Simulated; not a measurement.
# What r²SCAN and CCSD(T) cost for C4H4Ge

C4H4Ge (SMILES C1=C[CH]=[Ge]=[CH]1) has 9 atoms, and is taken here as neutral and with spin multiplicity 1. A run at the CCSD(T)/def2-SVP level (108 basis functions) took 13 s, on 2 threads of an Arm Neoverse V2. Every run below took under a minute.

Neighbour distances: Ge–C 2.01 Å, C–C 1.34 to 1.49 Å, C–H 1.09 to 1.10 Å. Single points, run with an electronic-structure code. Each run used 2 threads of an Arm Neoverse V2.
- PBE0 (def2-TZVPD, 238 functions; also forces): 9.9 s; energy −2231.35363 hartree, HOMO–LUMO gap 3.16 eV, dipole 1.11 D
- MP2 (def2-TZVPP, 228 functions; 13 frozen orbitals): 8.4 s; energy −2229.99686 hartree, correlation energy −0.85266 hartree
- CCSD(T) (def2-SVP, 108 functions; 13 frozen orbitals): 13 s; energy −2229.49603 hartree, correlation energy −0.78549 hartree

No ratio to PBE0/def2-TZVPD is drawn for MP2/def2-TZVPP or CCSD(T)/def2-SVP, since the runs differ in settings.

Another geometry was used too. Neighbour distances: Ge–C 2.02 Å, C–C 1.34 to 1.46 Å, C–H 1.08 Å. Single point, run with an electronic-structure code. Settings: def2-SVP (108 functions); no search from other starts. r²SCAN-D4 took 2.2 s on 2 threads of an Arm Neoverse V2. Result: energy −2231.27154 hartree, HOMO–LUMO gap 1.66 eV.

The CCSD(T)/def2-SVP run was launched with `dft run input.yaml --threads 2 --pin off --max-ram 5220MiB --events-out events.jsonl --progress --plain --runs-dir runs`.

Each time is the wall time of a single run on a shared host, where other jobs can slow it. The program was a development build of December 2026, and later builds may differ in speed. Unless noted, its times include a search for a lower state from other starts. Results belong to these settings; their convergence is not shown here.
